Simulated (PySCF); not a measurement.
# Timings for C4H5BrGaS: KT3 and PBE0

C4H5BrGaS (SMILES [Br][GaH2-][c]1cccs1) has 12 atoms, and is taken here with a charge of −1 and with spin multiplicity 1. An NMR calculation at the PBE0/pcSseg-1 level (199 basis functions) took 42 s in PySCF, on 1 thread of an Arm Neoverse V1.

Neighbour distances include: Ga–Br 2.30 Å, Ga–C 2.01 Å, C–S 1.72 to 1.74 Å, C–C 1.36 to 1.41 Å. NMR calculations, computed with PySCF 2.14.0 (with in-house routines). Settings: pcSseg-1 (199 functions); density fitting.
- KT3: 47 s on 1 thread of an Arm Neoverse N1; mean C shielding 56.1 ppm, mean H shielding 25.94 ppm, HOMO–LUMO gap 4.08 eV
- PBE0 (also field gradients and fields on a grid): 42 s on 1 thread of an Arm Neoverse V1; mean C shielding 44.5 ppm, mean H shielding 25.73 ppm, HOMO–LUMO gap 5.98 eV

No ratio is drawn from the two times, since the runs differ in hardware and settings.

Times are wall-clock times, each measured once on a host shared with other jobs, which makes it rough. Results belong to these settings; their convergence is not shown here.
